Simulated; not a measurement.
# Be7O7: results and run times by method

Be7O7 has 14 atoms, and is taken here as neutral and with spin multiplicity 3, which need not be its ground state. A run at the PBE0-D4/def2-TZVP level (350 basis functions) took 67 s, on 4 threads of an Arm Neoverse V1. Every run below took under five minutes.

Neighbour distances: Be–O 1.45 to 1.73 Å, Be–Be 2.12 to 2.40 Å. Single points, computed with an electronic-structure code. Settings: def2-TZVP (350 functions); unrestricted; no search from other starts. Each run used 4 threads of an Arm Neoverse V1.
- PBE-D4 (started from an earlier run): 18 s; energy −630.00688 hartree
- PBE0-D4: 67 s; energy −629.98828 hartree

No ratio is drawn from the two times, since the runs differ in settings.

The PBE0-D4 run was launched with `dft run in.yaml --threads 4 --pin off --events-out ev --progress --plain --max-ram 4787MiB`.

Times are wall-clock times, each measured once on a shared host, where other jobs can slow it. The times of the program are those of a development build of December 2026. The results hold for the settings shown, and need not be converged.
